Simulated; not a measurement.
# What PBE and r²SCAN cost for Hf2Al

The system is a crystal of composition Hf2Al. A relaxation of cell and atoms at the r²SCAN level (6 atoms, 8×8×8 k mesh) took 2.1 min, on 1 thread of an Arm Neoverse V2. Every run below took under five minutes.

Starting cell: 6 atoms, space group Fd-3m, edges of 5.561 Å, angles of 60°, 20.27 Å³ per atom. Relaxations of cell and atoms, run with an electronic-structure code. Settings: no spin polarisation.
- PBE (plane waves to 420 eV with PAW; 4×4×4 mesh): 23 s on 1 thread of an Arm Neoverse V1; relaxed volume 21.74 Å³/atom, no gap
- r²SCAN (plane waves to 500 eV with PAW; 8×8×8 mesh): 2.1 min on 1 thread of an Arm Neoverse V2; relaxed volume 21.37 Å³/atom, no gap

No ratio is drawn from the two times, since the runs differ in hardware and settings.

The r²SCAN run was launched with `dft run input.yaml --threads 1 --pin off --max-ram 3072MiB --backend cpu --events-out ev --progress --plain --runs-dir out`.

Each time is the wall time of a single run on a shared host, where other jobs can slow it. The program was a development build of December 2026, and later builds may differ in speed. Results belong to these settings; their convergence is not shown here.
